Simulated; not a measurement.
# Timings for CuP: PBE and r²SCAN

The system is a crystal of composition CuP. A run at the r²SCAN level (4 atoms, 10×10×8 k mesh) needed 30 s, on 1 thread of an Arm Neoverse V1. Every run below took under five minutes.

Cell: 4 atoms, space group P4/mmm, edges of 3.798, 3.798 and 4.921 Å, angles of 90°, 17.75 Å³ per atom. Single points with forces and stress, run with an electronic-structure code. Settings: a 10×10×8 k mesh; no spin polarisation. Hardware for each run: 1 thread of an Arm Neoverse V1.

| Method | Basis | Gap (eV) | Pressure (GPa) | Largest force (eV/Å) | Wall time | Notes |
| --- | --- | --- | --- | --- | --- | --- |
| PBE | PAW, 420 eV | none | 0.0 | 0.000 | 78 s | also bands on a path, DOS, Bader charges, populations and fields on a grid |
| r²SCAN | PAW, 500 eV | none | −2.7 | 0.027 | 30 s |  |

No ratio is drawn from the two times, since the runs differ in settings.

The r²SCAN run was launched with `dft run input.yaml --threads 1 --pin off --max-ram 2560MiB --backend cpu --events-out ev --progress --plain --runs-dir out`.

Each time is the wall time of a single run on a shared host, where other jobs can slow it. The program was a development build of December 2026, and later builds may differ in speed. The results hold for the settings shown, and need not be converged.
